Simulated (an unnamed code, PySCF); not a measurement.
The cost of calculations on N2O

The system is N2O in a periodic box. A run at the G₀W₀@PBE0 level (3 atoms, 1×1×1 k mesh) finished in PySCF, on 2 threads of an Intel Xeon at 2.7 GHz, building on an earlier run.

Cell: 3 atoms, edges of 11.000, 12.000 and 10.000 Å, angles of 90°. Single points, run with PySCF 2.14.0. Settings: Gaussian basis pob-tzvp-rev2 (all-electron); a 1×1×1 k mesh; no spin polarisation; integrals read from an earlier run. Each one ran with 2 threads of an Intel Xeon at 2.7 GHz.

Method     Gap (eV)  Correlation energy (eV/atom)  Notes
RPA@PBE    –         −6.176                        3 frozen bands
G₀W₀@PBE0  15.30     –                             3 frozen bands

The 15.30 eV of G₀W₀@PBE0 is a quasiparticle gap; its starting point has 9.55 eV.

Another structure of this composition: 3 atoms, edges of 14.000 Å, angles of 90°. Single points with forces, computed with the unnamed code. Settings: a 1×1×1 k mesh; no spin polarisation.

Method  Basis        Gap (eV)  Largest force (eV/Å)  Wall time  Hardware
PBE     PAW, 420 eV  6.80      1.039                 1.6 s      8 threads, Arm Neoverse V2
r²SCAN  PAW, 500 eV  7.34      0.252                 6.3 s      8 threads, Arm Neoverse V2
HF      PAW, 420 eV  13.38     7.006                 7.7 s      8 threads, Intel Xeon Platinum 8488C (Sapphire Rapids)
PBE0    PAW, 420 eV  9.34      1.404                 9.5 s      8 threads, AMD EPYC 7R43 (Zen 3)

No ratio to PBE is drawn for r²SCAN or PBE0, since the runs differ in hardware or settings. From PBE to PBE0 the gap goes from 6.80 to 9.34 eV.

The G₀W₀@PBE0 run was launched with:
    OMP_NUM_THREADS=2 python -u run.py > log

Times are wall-clock times, each measured once on a host shared with other jobs, which makes it rough. The times of the unnamed code are those of a development build of December 2026. Gaps lie between the cell's highest filled and lowest empty level on the k mesh. Results belong to these settings; their convergence is not shown here.
